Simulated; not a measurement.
# AgInS2: results and run times by method

The system is a crystal of composition AgInS2. A run at the HSE06 level (4 atoms, 4×4×4 k mesh) took 29 s, on 4 threads of an Arm Neoverse V2. Every run below took under a minute.

Cell: 4 atoms, space group R3m, edges of 7.090 Å, angles of 34°, 24.88 Å³ per atom. Single points with forces and stress, computed with an electronic-structure code. Settings: plane waves to 420 eV with PAW; no spin polarisation. Each run used 4 threads of an Arm Neoverse V2.
- PBE (6×6×6 mesh; also fields on a grid): 2.9 s; no gap, pressure 1.6 GPa, largest force 0.244 eV/Å
- HSE06 (4×4×4 mesh): 29 s; no gap, pressure 0.2 GPa, largest force 0.237 eV/Å

No cost ratio is given, since the runs differ in settings.

The HSE06 run was launched with `dft run input.yaml --threads 4 --pin off --max-ram 3686MiB --backend cpu --events-out ev --progress --plain --runs-dir out`.

Each time is the wall time of a single run on a shared host, where other jobs can slow it. The program was a development build of December 2026, and later builds may differ in speed. The results hold for the settings shown, and need not be converged.
